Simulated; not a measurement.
# How long does CCSD(T) take for C6H3BrN2?

C6H3BrN2 (SMILES C#Cc1cnc(Br)cn1) has 12 atoms, and is taken here as neutral and with spin multiplicity 1. A run at the CCSD(T)/def2-SVP level (159 basis functions) took 2.5 min, on 2 threads of an Arm Neoverse V2. Every run below took under five minutes.

Neighbour distances: C–Br 1.91 Å, C–N 1.32 to 1.36 Å, C–C 1.22 to 1.43 Å, C–H 1.08 to 1.10 Å. Single points, run with an electronic-structure code. Each run used 2 threads of an Arm Neoverse V2.
- MP2 (def2-TZVPP, 338 functions; 17 frozen orbitals): 32 s; energy −2911.88207 hartree, correlation energy −1.58559 hartree
- CCSD(T) (def2-SVP, 159 functions; 17 frozen orbitals): 2.5 min; energy −2910.99480 hartree, correlation energy −1.39293 hartree

No cost ratio is given, since the runs differ in settings.

Another geometry was used too. Neighbour distances: C–Br 1.89 Å, C–N 1.31 to 1.34 Å, C–C 1.20 to 1.41 Å, C–H 1.05 to 1.08 Å. Single point, run with an electronic-structure code. Settings: def2-SVP (159 functions); no search from other starts. r²SCAN-D4 took 3.9 s on 2 threads of an Arm Neoverse V2. Result: energy −2913.25404 hartree, HOMO–LUMO gap 3.72 eV.

The CCSD(T)/def2-SVP run was launched with `dft run input.yaml --threads 2 --pin off --max-ram 5220MiB --events-out events.jsonl --progress --plain --runs-dir runs`.

Each time is the wall time of a single run on a shared host, where other jobs can slow it. The program was a development build of December 2026, and later builds may differ in speed. Unless noted, its times include a search for a lower state from other starts. The results hold for the settings shown, and need not be converged.
